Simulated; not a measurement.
What PBE and HSE06 cost for MgGa35N35

The system is a supercell of composition MgGa35N35. A run at the HSE06 level (71 atoms, 1×1×1 shifted k mesh) needed 21 s, on one NVIDIA H100 GPU and 4 threads of an AMD EPYC 7R13 (Zen 3), building on an earlier run.

Cell: 71 atoms, edges of 9.656, 9.656 and 10.487 Å, angles of 90°, 90° and 120°, 11.93 Å³ per atom. Single points with forces, computed with an electronic-structure code. Settings: no spin polarisation. Each run used one NVIDIA H100 GPU and 4 threads of an AMD EPYC 7R13 (Zen 3).

Method  Basis                         k mesh         Gap (eV)  Largest force (eV/Å)  Wall time  Notes
PBE     PAW (an earlier set), 420 eV  2×2×2 shifted  2.41      0.073                 7.8 s      started from an earlier run; also populations and analysis of states
r²SCAN  PAW (an earlier set), 500 eV  2×2×2 shifted  2.75      0.248                 5.8 s
HSE06   PAW (an earlier set), 420 eV  1×1×1 shifted  3.61      0.342                 21 s       started from an earlier run; also populations and analysis of states

No ratio to PBE is drawn for r²SCAN or HSE06, since the runs differ in settings.

Each time is the wall time of a single run on a shared host, where other jobs can slow it. Other jobs may have used the GPU too. The program was a development build of December 2026, and later builds may differ in speed. Gaps lie between the cell's highest filled and lowest empty level on the k mesh. The 1×1×1 mesh is coarse, and a denser one would cost more. Results belong to these settings; their convergence is not shown here.
